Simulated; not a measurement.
# What LDA and CCSD(T) cost for C2F8Sn

C2F8Sn (SMILES F[C](F)(F)[Sn]([F])([F])[C](F)(F)F) has 11 atoms, and is taken here as neutral and with spin multiplicity 1. A run at the CCSD(T)/def2-TZVPP level (360 basis functions) needed 50 s, on one NVIDIA H100 GPU and 4 threads of an AMD EPYC 7R13 (Zen 3).

Neighbour distances: Sn–F 1.90 Å, Sn–C 2.21 Å, C–F 1.33 Å. Single points, computed with an electronic-structure code. Settings: core potential. Hardware for each run: one NVIDIA H100 GPU and 4 threads of an AMD EPYC 7R13 (Zen 3).

| Method | Basis | Energy (hartree) | Correlation energy (hartree) | HOMO–LUMO gap (eV) | Dipole (D) | Wall time | Notes |
| --- | --- | --- | --- | --- | --- | --- | --- |
| LDA | def2-TZVPP (360 functions) | −1083.66772 | – | 4.75 | – | 12 s |  |
| BLYP-D4 | def2-TZVPP (360 functions) | −1089.60297 | – | 4.76 | – | 12 s |  |
| B97M-V | def2-TZVPP (360 functions) | −1089.41836 | – | 5.45 | – | 13 s |  |
| r²SCAN-D4 | def2-TZVPP (360 functions) | −1089.43162 | – | 5.36 | 1.82 | 13 s | also forces |
| HSE06-D4 | def2-TZVPP (360 functions) | −1088.83969 | – | 6.51 | – | 13 s |  |
| PBE0-D4 | def2-TZVPP (360 functions) | −1088.87619 | – | 7.28 | – | 15 s |  |
| ωB97X-V | def2-TZVPP (360 functions) | −1089.39914 | – | 11.79 | – | 18 s |  |
| B2PLYP | def2-TZVPP (360 functions) | −1089.01540 | – | – | – | 16 s | 14 frozen orbitals |
| MP2 | def2-QZVPP (652 functions) | −1088.10395 | −3.03949 | – | – | 15 s | 14 frozen orbitals |
| RPA@PBE | def2-TZVPP (360 functions) | −1088.69560 | −3.84236 | – | – | 16 s | 14 frozen orbitals |
| CCSD(T) | def2-TZVPP (360 functions) | −1087.70940 | −2.68657 | – | – | 50 s | 14 frozen orbitals |

No ratio to LDA/def2-TZVPP is drawn for the higher levels, because of different settings or a GPU on a shared host. A busy host probably lengthened several of these runs.

The CCSD(T)/def2-TZVPP run was launched with `dft run in.yaml --threads 4 --pin off --events-out ev --progress --plain --max-ram 66560MiB --backend cuda --devices 0, --max-vram 37GiB`.

Times are wall-clock times, each measured once on a shared host, where other jobs can slow it. Other jobs may have used the GPU too. The times of the program are those of a development build of December 2026. Unless noted, its times include a search for a lower state from other starts. The results hold for the settings shown, and need not be converged.
